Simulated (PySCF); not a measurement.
# How long does PBE0 take for C3HN2?

C3HN2 (SMILES N#C[CH+]C#N) has 6 atoms, and is taken here with a charge of +1 and with spin multiplicity 1. A run at the PBE0-D3(BJ)/def2-TZVP level (161 basis functions) took 2.7 s in PySCF, on 1 thread of an AMD EPYC 7B13 (Zen 3). Every run below took under ten seconds.

Neighbour distances: C–N 1.17 Å, C–C 1.39 Å, C–H 1.11 Å. Single points, run with PySCF 2.14.0 (with in-house routines). Settings: def2-TZVP (161 functions); density fitting. Each run used 1 thread of an AMD EPYC 7B13 (Zen 3).
- BP86-D3(BJ): 8.5 s; energy −224.04179 hartree, HOMO–LUMO gap 2.25 eV
- B97-2: 2.7 s; energy −223.94372 hartree, HOMO–LUMO gap 4.15 eV
- PBE0-D3(BJ): 2.7 s; energy −223.75857 hartree, HOMO–LUMO gap 4.47 eV
- ωB97X-D3(BJ): 3.4 s; energy −224.08668 hartree, HOMO–LUMO gap 8.72 eV

At the same numerical settings on the same kind of machine, ωB97X-D3(BJ) took about 0.40 times as long as BP86-D3(BJ). A ratio under one can come from fewer iterations or a quieter host. No ratio to BP86-D3(BJ) is drawn for B97-2 or PBE0-D3(BJ), because of a very short run.

Times are wall-clock times, each measured once on a shared host, where other jobs can slow it. The results hold for the settings shown, and need not be converged.
